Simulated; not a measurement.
# What r²SCAN and CCSD(T) cost for C3H10GeSi

C3H10GeSi (SMILES C=C[CH2][GeH2][SiH3]) has 15 atoms, and is taken here as neutral and with spin multiplicity 1. A run at the CCSD(T)/def2-SVP level (142 basis functions) took 26 s, on 4 threads of an Arm Neoverse V1. Every run below took under a minute.

Neighbour distances include: Ge–Si 2.40 Å, Ge–C 2.00 Å, C–C 1.34 to 1.50 Å, Ge–H 1.55 Å. Single points, run with an electronic-structure code. Hardware for each run: 4 threads of an Arm Neoverse V1.

| Method | Basis | Energy (hartree) | Correlation energy (hartree) | Wall time | Notes |
| --- | --- | --- | --- | --- | --- |
| MP2 | def2-TZVPP (323 functions) | −2484.64681 | −0.89376 | 9.3 s | 17 frozen orbitals |
| CCSD(T) | def2-SVP (142 functions) | −2484.09995 | −0.84257 | 26 s | 17 frozen orbitals |

No ratio is drawn from the two times, since the runs differ in settings.

Another geometry was used too. Neighbour distances include: Ge–Si 2.34 Å, Ge–C 2.00 Å, C–C 1.32 to 1.48 Å, Ge–H 1.51 to 1.52 Å. Single point, computed with an electronic-structure code. Settings: def2-SVP (142 functions); no search from other starts. r²SCAN-D4 took 1.9 s on 4 threads of an Arm Neoverse V1. Result: energy −2486.24853 hartree.

The CCSD(T)/def2-SVP run was launched with `dft run input.yaml --threads 4 --pin off --max-ram 7830MiB --events-out events.jsonl --progress --plain --runs-dir runs`.

Each time is the wall time of a single run on a host shared with other jobs, which makes it rough. The times of the program are those of a development build of December 2026. Unless noted, its times include a search for a lower state from other starts. Results belong to these settings; their convergence is not shown here.
